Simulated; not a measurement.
# What PBE and RPA@PBE cost for C10H10I2N2Ni

C10H10I2N2Ni has 25 atoms, and is taken here as neutral and with spin multiplicity 1. A run at the RPA@PBE/def2-TZVP level (577 basis functions) took 9.5 s, on one NVIDIA H100 GPU and 2 threads of an AMD EPYC 7R13 (Zen 3), building on an earlier run.

Neighbour distances include: Ni–I 2.52 Å, Ni–N 1.90 to 1.91 Å, C–N 1.35 to 1.36 Å, C–C 1.40 Å. Single points, computed with an electronic-structure code. Settings: def2-TZVP (577 functions); no search from other starts; core potential; started from an earlier run. Each run used one NVIDIA H100 GPU and 2 threads of an AMD EPYC 7R13 (Zen 3).
- PBE-D4 (density fitting; also forces): 4.3 s; energy −2599.82027 hartree, HOMO–LUMO gap 1.38 eV, dipole 11.44 D
- r²SCAN-D4 (density fitting): 4.3 s; energy −2600.60936 hartree, HOMO–LUMO gap 1.63 eV
- PBE0-D4 (density fitting): 3.6 s; energy −2599.86521 hartree, HOMO–LUMO gap 3.20 eV
- MP2 (25 frozen orbitals): 9.6 s; energy −2597.38995 hartree, correlation energy −3.59716 hartree
- RPA@PBE (25 frozen orbitals): 9.5 s; energy −2598.75321 hartree, correlation energy −5.25106 hartree

No ratio to PBE-D4 is drawn for the higher levels, since the runs differ in settings.

The RPA@PBE run was launched with `dft run in.yaml --threads 2 --pin off --events-out ev --progress --plain --max-ram 22528MiB --backend cuda --devices 0, --max-vram 18GiB`.

Times are wall-clock times, each measured once on a shared host, where other jobs can slow it. Other jobs may have used the GPU too. The program was a development build of December 2026, and later builds may differ in speed. Results belong to these settings; their convergence is not shown here.
